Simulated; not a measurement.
# What PBE and CCSD(T) cost for Al2H2ClF

Al2H2ClF has 6 atoms, and is taken here as neutral and with spin multiplicity 1. A run at the CCSD(T)/def2-TZVPP level (185 basis functions) needed 43 s, on 2 threads of an Arm Neoverse V2.

Neighbour distances: Al–Cl 2.36 to 2.38 Å, Al–Al 2.53 Å, Al–F 1.65 Å, Al–H 1.58 Å. Single points, computed with an electronic-structure code. Settings: def2-TZVPP (185 functions). Each one ran with 2 threads of an Arm Neoverse V2.

| Method | Energy (hartree) | Correlation energy (hartree) | HOMO–LUMO gap (eV) | Wall time | Notes |
| --- | --- | --- | --- | --- | --- |
| PBE-D4 | −1045.74625 | – | – | 2.4 s |  |
| r²SCAN-D4 | −1046.17565 | – | – | 5.5 s |  |
| B3LYP-D4 | −1046.37040 | – | – | 3.1 s |  |
| PBE0-D4 | −1045.82710 | – | 5.44 | 3.2 s |  |
| ωB97M-V | −1046.22002 | – | – | 11 s |  |
| CCSD(T) | −1044.78905 | −0.65432 | – | 43 s | 16 frozen orbitals |

With matching settings and hardware, r²SCAN-D4 took about 2.3 times as long as PBE-D4, ωB97M-V about 4.4 times and CCSD(T) about 18 times.

The CCSD(T) run was launched with `dft run in.yaml --threads 2 --pin off --events-out ev --progress --plain --max-ram 4352MiB`.

Each time is the wall time of a single run on a host shared with other jobs, which makes it rough. The program was a development build of December 2026, and later builds may differ in speed. Unless noted, its times include a search for a lower state from other starts. Results belong to these settings; their convergence is not shown here.
